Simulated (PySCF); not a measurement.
C6H10GeN2 at 2 levels of theory: results, times and hardware

C6H10GeN2 (SMILES C=[N][GeH2][c]1ccn(C)c1) has 19 atoms, and is taken here as neutral and with spin multiplicity 1. A run at the B3LYP/def2-SVP level (194 basis functions) took 16 s in PySCF, on 1 thread of an Intel Xeon at 2.6 GHz. Every run below took under a minute.

Neighbour distances include: Ge–N 1.84 Å, Ge–C 1.94 Å, C–N 1.25 to 1.44 Å, C–C 1.37 to 1.42 Å. Single points, run with PySCF 2.14.0 (with in-house routines). Settings: density fitting. Hardware for each run: 1 thread of an Intel Xeon at 2.6 GHz.

Method  Basis                     Energy (hartree)  HOMO–LUMO gap (eV)  Dipole (D)  Wall time  Notes
OLYP    cc-pVDZ (189 functions)   −2421.57542       3.81                5.46        17 s       continuum solvent, methanol
B3LYP   def2-SVP (194 functions)  −2420.66553       5.57                5.74        16 s       continuum solvent, acetone

No ratio is drawn from the two times, since the runs differ in settings.

Times are wall-clock times, each measured once on a host shared with other jobs, which makes it rough. Results belong to these settings; their convergence is not shown here.
